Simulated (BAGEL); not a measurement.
# CH5O2Si at 3 levels of theory: results, times and hardware

CH5O2Si has 9 atoms, and is taken here with a charge of +1 and with spin multiplicity 1. A run at the B3LYP/6-31G* level (70 basis functions) took 9.0 s in BAGEL, on 1 thread of an Arm Neoverse V2. Every run below took under ten seconds.

Neighbour distances: Si–O 1.65 Å, C–O 1.28 to 1.38 Å, Si–H 1.46 Å, C–H 1.13 Å. Single points, run with BAGEL 1.2.2. Settings: 6-31G* (70 functions); density fitting with qzvpp-jkfit. Hardware for each run: 1 thread of an Arm Neoverse V2.

| Method | Energy (hartree) | HOMO–LUMO gap (eV) | Wall time |
| --- | --- | --- | --- |
| HF | −478.93266 | 7.94 | 1.3 s |
| B3LYP | −480.60791 | 2.13 | 9.0 s |
| PBE0 | −480.25102 | 2.49 | 8.1 s |

No ratio to HF is drawn for B3LYP or PBE0, because of a very short run.

The B3LYP run was launched with `BAGEL_NUM_THREADS=1 BAGEL input.json > input.out`.

Times are wall-clock times, each measured once on a shared host, where other jobs can slow it. The results hold for the settings shown, and need not be converged.
